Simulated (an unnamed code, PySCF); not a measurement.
# What r²SCAN and CCSD(T) cost for C5H5FP2

C5H5FP2 (SMILES Cc1pcc(F)cp1) has 13 atoms, and is taken here as neutral and with spin multiplicity 1. A run at the CCSD(T)/def2-SVP level (145 basis functions) took 30 s in the unnamed code, on 4 threads of an Arm Neoverse V1.

Neighbour distances: C–P 1.74 to 1.75 Å, C–F 1.35 Å, C–C 1.39 to 1.52 Å, C–H 1.10 Å. Single points, computed with the unnamed code. Each run used 4 threads of an Arm Neoverse V1.

| Method | Basis | Energy (hartree) | Correlation energy (hartree) | Wall time | Notes |
| --- | --- | --- | --- | --- | --- |
| MP2 | def2-TZVPP (340 functions) | −974.60121 | −1.34269 | 13 s | 16 frozen orbitals |
| CCSD(T) | def2-SVP (145 functions) | −973.85694 | −1.17199 | 30 s | 16 frozen orbitals |

No ratio is drawn from the two times, since the runs differ in settings.

Another geometry was used too. Neighbour distances: C–P 1.73 to 1.74 Å, C–F 1.36 Å, C–C 1.38 to 1.51 Å, C–H 1.08 to 1.09 Å. NMR calculation with field gradients, run with PySCF 2.14.0 (with in-house routines). Settings: pcSseg-1 (175 functions); density fitting; PBE0. Result: mean C shielding 45.1 ppm, mean H shielding 26.17 ppm, HOMO–LUMO gap 5.12 eV.

Neighbour distances: C–P 1.73 to 1.74 Å, C–F 1.36 Å, C–C 1.38 to 1.51 Å, C–H 1.08 to 1.09 Å. Single point, run with the unnamed code. Settings: def2-SVP (145 functions); no search from other starts. r²SCAN-D4 took 2.2 s on 4 threads of an Arm Neoverse V1. Result: energy −975.43132 hartree.

The CCSD(T)/def2-SVP run was launched with `dft run input.yaml --threads 4 --pin off --max-ram 7830MiB --events-out events.jsonl --progress --plain --runs-dir runs`.

Each time is the wall time of a single run on a shared host, where other jobs can slow it. The times of the unnamed code are those of a development build of December 2026. Unless noted, its times include a search for a lower state from other starts. Results belong to these settings; their convergence is not shown here.
